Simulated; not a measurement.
Li4Cl4 at 9 levels of theory: results, times and hardware

Li4Cl4 has 8 atoms, and is taken here as neutral and with spin multiplicity 1. A run at the CCSD(T)/def2-SVP level (108 basis functions) needed 4.4 s, on 4 threads of an Arm Neoverse V2, building on an earlier run.

Neighbour distances: Li–Cl 2.17 Å. Single points, computed with an electronic-structure code. Settings: no search from other starts. Each run used 4 threads of an Arm Neoverse V2.

Method      Basis                      Energy (hartree)  Correlation energy (hartree)  HOMO–LUMO gap (eV)  Wall time  Notes
PBE-D4      def2-TZVP (204 functions)  −1870.58148       –                             5.84                2.1 s      started from an earlier run; also forces
r²SCAN-D4   def2-TZVP (204 functions)  −1871.29145       –                             6.70                3.8 s      started from an earlier run
HF          STO-3G (56 functions)      −1848.31633       –                             13.71               0.15 s
HSE06-D4    def2-TZVP (204 functions)  −1870.71729       –                             7.07                2.6 s      started from an earlier run
PBE0-D4     def2-TZVP (204 functions)  −1870.75214       –                             7.80                3.5 s      started from an earlier run
r²SCAN0-D4  def2-TZVP (204 functions)  −1871.28095       –                             8.33                4.8 s      started from an earlier run
B2PLYP      def2-TZVP (204 functions)  −1870.89290       –                             –                   4.0 s      20 frozen orbitals; started from an earlier run
MP2         def2-TZVP (204 functions)  −1869.27832       −0.91639                      –                   1.6 s      20 frozen orbitals; started from an earlier run
CCSD(T)     def2-SVP (108 functions)   −1868.36310       −0.62666                      –                   4.4 s      20 frozen orbitals; started from an earlier run

No ratio to PBE-D4/def2-TZVP is drawn for the higher levels, since the runs differ in settings.

The CCSD(T)/def2-SVP run was launched with:
    dft run in.yaml --threads 4 --pin off --events-out ev --progress --plain --max-ram 4787MiB

Each time is the wall time of a single run on a host shared with other jobs, which makes it rough. The times of the program are those of a development build of December 2026. The results hold for the settings shown, and need not be converged.
